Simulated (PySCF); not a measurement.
# How long does PBE0 take for BeH6O3?

BeH6O3 has 10 atoms, and is taken here with a charge of +2 and with spin multiplicity 1. An NMR calculation at the PBE0/pcSseg-2 level (213 basis functions) took 16 s in PySCF, on 1 thread of an Arm Neoverse V2. Every run below took under a minute.

Neighbour distances: Be–O 1.57 to 1.59 Å, O–H 0.98 Å. TDDFT calculation with polarisability, computed with PySCF 2.14.0 (with in-house routines). Settings: def2-SVPD (129 functions); density fitting. CAM-B3LYP (6 singlets and 2 triplets) took 9.8 s on 1 thread of an Arm Neoverse V2. Result: lowest singlet excitation 10.44 eV, HOMO–LUMO gap 14.22 eV.

The geometry is the same as above. NMR calculation with field gradients, computed with PySCF 2.14.0 (with in-house routines). Settings: pcSseg-2 (213 functions); density fitting. PBE0 took 16 s on 1 thread of an Arm Neoverse V2. Result: mean H shielding 24.98 ppm, HOMO–LUMO gap 11.76 eV.

Times are wall-clock times, each measured once on a shared host, where other jobs can slow it. The results hold for the settings shown, and need not be converged.
